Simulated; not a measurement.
# The cost of calculations on MoGa31As32

The system is a supercell of composition MoGa31As32 with a charge of +1 per cell. A run at the HSE06 level (64 atoms, 1×1×1 shifted k mesh) needed 53 s, on one NVIDIA GB200 GPU and 8 threads of an Arm Neoverse V2.

Cell: 64 atoms, edges of 11.320 Å, angles of 90°, 22.67 Å³ per atom. Single point with forces, populations and analysis of states, run with an electronic-structure code. Settings: plane waves to 420 eV with PAW; a 1×1×1 shifted k mesh; no spin polarisation; symmetry off. HSE06 took 53 s on one NVIDIA GB200 GPU and 8 threads of an Arm Neoverse V2. Result: largest force 0.336 eV/Å.

At one k point in this cell, the results of HSE06 may be off.

Starting cell: 64 atoms, edges of 11.320 Å, angles of 90°, 22.67 Å³ per atom. Its atoms' positions may differ from those above. Relaxation of the atoms, computed with an electronic-structure code. Further output: populations. Settings: plane waves to 420 eV with PAW; a 1×1×1 shifted k mesh; no spin polarisation; symmetry off. PBEsol took 5.6 s on one NVIDIA GB200 GPU and 8 threads of an Arm Neoverse V2. Result: no gap.

The HSE06 run was launched with `dft run in.yaml --threads 8 --pin off --max-ram 118750MiB --runs-dir r --events-out ev --progress --plain --backend cuda --devices 0, --max-vram 170GiB`.

Each time is the wall time of a single run on a shared host, where other jobs can slow it. Other jobs may have used the GPU too. The times of the program are those of a development build of December 2026. The 1×1×1 mesh is coarse, and a denser one would cost more. The results hold for the settings shown, and need not be converged.
